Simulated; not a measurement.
# B4As4H14: results and run times by method

B4As4H14 has 22 atoms, and is taken here with a charge of +1 and with spin multiplicity 2. A run at the PBE0-D4/def2-SVP level (254 basis functions) finished in 41 s, on 4 threads of an Intel Xeon 6975P-C (Granite Rapids). Every run below took under five minutes.

Neighbour distances: B–As 2.06 to 2.07 Å, As–H 1.51 Å, B–H 1.21 Å. Single points, computed with an electronic-structure code. Settings: def2-SVP (254 functions); unrestricted; no search from other starts. Hardware for each run: 4 threads of an Intel Xeon 6975P-C (Granite Rapids).

| Method | Energy (hartree) | Wall time | Notes |
| --- | --- | --- | --- |
| PBE-D4 | −9048.35546 | 16 s | started from an earlier run |
| B97M-V | −9048.26109 | 66 s | started from an earlier run |
| PBE0-D4 | −9048.65749 | 41 s |  |

No ratio to PBE-D4 is drawn for B97M-V or PBE0-D4, because of different settings or a start from an earlier run.

The PBE0-D4 run was launched with `dft run in.yaml --threads 4 --pin off --events-out ev --progress --plain --max-ram 6963MiB`.

Each time is the wall time of a single run on a host shared with other jobs, which makes it rough. The times of the program are those of a development build of December 2026. Results belong to these settings; their convergence is not shown here.
